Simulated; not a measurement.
What PBE and HSE06 cost for BSi11O24

The system is a supercell of composition BSi11O24 with a charge of +1 per cell. A run at the HSE06 level (36 atoms, 1×1×1 shifted k mesh) needed 25 s, on 8 threads of an Intel Xeon 6975P-C (Granite Rapids), building on an earlier run. Every run below took under a minute.

Cell: 36 atoms, edges of 7.454, 7.454 and 10.042 Å, angles of 70.3°, 70.3° and 71.4°, 13.36 Å³ per atom. Single points with forces, computed with an electronic-structure code. Settings: a 1×1×1 shifted k mesh; no spin polarisation. Each one ran with 8 threads of an Intel Xeon 6975P-C (Granite Rapids).

Method  Basis                         Gap (eV)  Largest force (eV/Å)  Wall time  Notes
LDA     PAW (an earlier set), 420 eV  0.05      0.368                 2.1 s
PBE     PAW (an earlier set), 550 eV  0.04      0.013                 2.6 s
r²SCAN  PAW (an earlier set), 500 eV  0.06      0.307                 3.9 s
HSE06   PAW (an earlier set), 420 eV  0.50      0.691                 25 s       started from an earlier run; also populations and analysis of states

No ratio to PBE is drawn for r²SCAN or HSE06, since the runs differ in settings. The gap is 0.45 eV wider with HSE06 than with LDA. At one k point in this cell, the results of HSE06 may be off.

The HSE06 run was launched with:
    dft run input.yaml --threads 8 --pin off --max-ram 18841MiB --backend cpu --events-out ev --progress --plain --runs-dir out

Each time is the wall time of a single run on a host shared with other jobs, which makes it rough. The times of the program are those of a development build of December 2026. Gaps lie between the cell's highest filled and lowest empty level on the k mesh. The 1×1×1 mesh is coarse, and a denser one would cost more. Results belong to these settings; their convergence is not shown here.
